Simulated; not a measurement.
# C5H6O3S at 3 levels of theory: results, times and hardware

C5H6O3S (SMILES O=CC1=C(O)COCS1) has 15 atoms, and is taken here as neutral and with spin multiplicity 1. A run at the CCSD(T)/def2-SVP level (160 basis functions) took 2.5 min, on 2 threads of an Arm Neoverse V1. Every run below took under five minutes.

Neighbour distances include: C–S 1.79 to 1.84 Å, C–O 1.24 to 1.40 Å, C–C 1.38 to 1.51 Å, O–H 1.01 Å. Single points, run with an electronic-structure code. Each one ran with 2 threads of an Arm Neoverse V1.

| Method | Basis | Energy (hartree) | Correlation energy (hartree) | Wall time | Notes |
| --- | --- | --- | --- | --- | --- |
| MP2 | def2-TZVPP (374 functions) | −816.76347 | −1.67522 | 40 s | 13 frozen orbitals |
| CCSD(T) | def2-SVP (160 functions) | −815.89968 | −1.43947 | 2.5 min | 13 frozen orbitals |

No ratio is drawn from the two times, since the runs differ in settings.

Another geometry was used too. Neighbour distances include: C–S 1.77 to 1.84 Å, C–O 1.20 to 1.40 Å, C–C 1.35 to 1.51 Å, O–H 0.97 Å. Single point, computed with an electronic-structure code. Settings: def2-SVP (160 functions); no search from other starts. r²SCAN-D4 took 6.0 s on 2 threads of an Arm Neoverse V1. Result: energy −817.27644 hartree, HOMO–LUMO gap 2.83 eV.

The CCSD(T)/def2-SVP run was launched with `dft run input.yaml --threads 2 --pin off --max-ram 5220MiB --events-out events.jsonl --progress --plain --runs-dir runs`.

Times are wall-clock times, each measured once on a shared host, where other jobs can slow it. The times of the program are those of a development build of December 2026. Unless noted, its times include a search for a lower state from other starts. The results hold for the settings shown, and need not be converged.
